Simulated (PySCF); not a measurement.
# C4H12GeN2O: results and run times by method

C4H12GeN2O (SMILES CC(=O)[NH][GeH2][N](C)C) has 20 atoms, and is taken here as neutral and with spin multiplicity 1. An NMR calculation at the B3LYP/pcSseg-1 level (220 basis functions) took 1.9 min in PySCF, on 1 thread of an Intel Xeon at 2.5 GHz. Every run below took under five minutes.

Neighbour distances include: Ge–N 1.83 to 1.86 Å, C–O 1.22 Å, C–N 1.36 to 1.44 Å, C–C 1.51 Å. NMR calculations, run with PySCF 2.14.0 (with in-house routines). Settings: pcSseg-1 (220 functions); density fitting. Hardware for each run: 1 thread of an Intel Xeon at 2.5 GHz.
- B3LYP: 1.9 min; mean C shielding 107.8 ppm, mean H shielding 28.47 ppm, HOMO–LUMO gap 6.40 eV
- PBE0 (continuum solvent, dichloromethane): 2.1 min; mean C shielding 112.7 ppm, mean H shielding 28.23 ppm, HOMO–LUMO gap 6.70 eV

No cost ratio is given, since the runs differ in settings.

Times are wall-clock times, each measured once on a shared host, where other jobs can slow it. Results belong to these settings; their convergence is not shown here.
